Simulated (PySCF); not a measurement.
# How long does PBE0 take for C2H4BrCl?

C2H4BrCl (SMILES C=C.ClBr) has 8 atoms, and is taken here as neutral and with spin multiplicity 1. An NMR calculation at the PBE0/pcSseg-2 level (234 basis functions) needed 31 s in PySCF, on 1 thread of an Intel Xeon Platinum 8488C (Sapphire Rapids).

Neighbour distances: Br–Cl 2.20 Å, C–C 1.34 Å, C–H 1.09 Å. No bond of normal length joins BrCl and C2H4, which come within 2.93 Å. TDDFT calculation with polarisability, run with PySCF 2.14.0 (with in-house routines). Settings: def2-SVPD (140 functions); density fitting. CAM-B3LYP (6 singlets and 2 triplets) took 14 s on 1 thread of an Intel Xeon Platinum 8488C (Sapphire Rapids). Result: lowest singlet excitation 3.08 eV, HOMO–LUMO gap 7.20 eV.

The geometry is the same as above. NMR calculation with field gradients and a triplet excitation, run with PySCF 2.14.0 (with in-house routines). Settings: pcSseg-2 (234 functions); density fitting. PBE0 took 31 s on 1 thread of an Intel Xeon Platinum 8488C (Sapphire Rapids). Result: mean C shielding 44.7 ppm, mean H shielding 25.32 ppm, HOMO–LUMO gap 4.93 eV.

Each time is the wall time of a single run on a host shared with other jobs, which makes it rough. The results hold for the settings shown, and need not be converged.
